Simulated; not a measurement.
# Zn8H22S8: results and run times by method

Zn8H22S8 has 38 atoms, and is taken here with a charge of +1 and with spin multiplicity 2. A run at the PBE0-D4/def2-SVP level (502 basis functions) needed 15 s, on one NVIDIA H100 GPU and 2 threads of an AMD EPYC 7R13 (Zen 3).

Neighbour distances include: Zn–Zn 2.73 to 2.74 Å, Zn–S 2.35 to 2.54 Å, Zn–H 1.54 to 1.61 Å, S–H 1.36 to 1.38 Å. No bond of normal length joins Zn8H20S8 and H2, which come within 2.24 Å. Single points, computed with an electronic-structure code. Settings: def2-SVP (502 functions); unrestricted; no search from other starts; density fitting. Hardware for each run: one NVIDIA H100 GPU and 2 threads of an AMD EPYC 7R13 (Zen 3).
- PBE-D4 (started from an earlier run): 8.5 s; energy −17427.23636 hartree
- PBE0-D4: 15 s; energy −17427.73797 hartree
- r²SCANh-D4 (started from an earlier run): 19 s; energy −17430.40551 hartree

No ratio to PBE-D4 is drawn for PBE0-D4 or r²SCANh-D4, because of different settings or a start from an earlier run.

The PBE0-D4 run was launched with `dft run in.yaml --threads 2 --pin off --events-out ev --progress --plain --max-ram 32768MiB --backend cuda --devices 0, --max-vram 18GiB`.

Each time is the wall time of a single run on a host shared with other jobs, which makes it rough. Other jobs may have used the GPU too. The times of the program are those of a development build of December 2026. Results belong to these settings; their convergence is not shown here.
